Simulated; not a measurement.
# Timings for Ca2Ti2N: PBE and r²SCAN

The system is a crystal of composition Ca2Ti2N. A run at the r²SCAN level (10 atoms, 12×12×2 k mesh) needed 69 s, on 1 thread of an Arm Neoverse V2. Every run below took under five minutes.

Cell: 10 atoms, space group P6_3/mmc, edges of 3.278, 3.278 and 22.278 Å, angles of 90°, 90° and 120°, 20.73 Å³ per atom. Single points with forces and stress, computed with an electronic-structure code. Settings: no spin polarisation. Each one ran with 1 thread of an Arm Neoverse V2.

| Method | Basis | k mesh | Gap (eV) | Pressure (GPa) | Largest force (eV/Å) | Wall time |
| --- | --- | --- | --- | --- | --- | --- |
| PBE | PAW, 420 eV | 6×6×1 | none | 0.1 | 0.046 | 5.5 s |
| r²SCAN | PAW, 500 eV | 12×12×2 | none | −0.8 | 0.050 | 69 s |

No ratio is drawn from the two times, since the runs differ in settings.

The r²SCAN run was launched with `dft run input.yaml --threads 1 --pin off --max-ram 2560MiB --backend cpu --events-out ev --progress --plain --runs-dir out`.

Each time is the wall time of a single run on a host shared with other jobs, which makes it rough. The times of the program are those of a development build of December 2026. The results hold for the settings shown, and need not be converged.
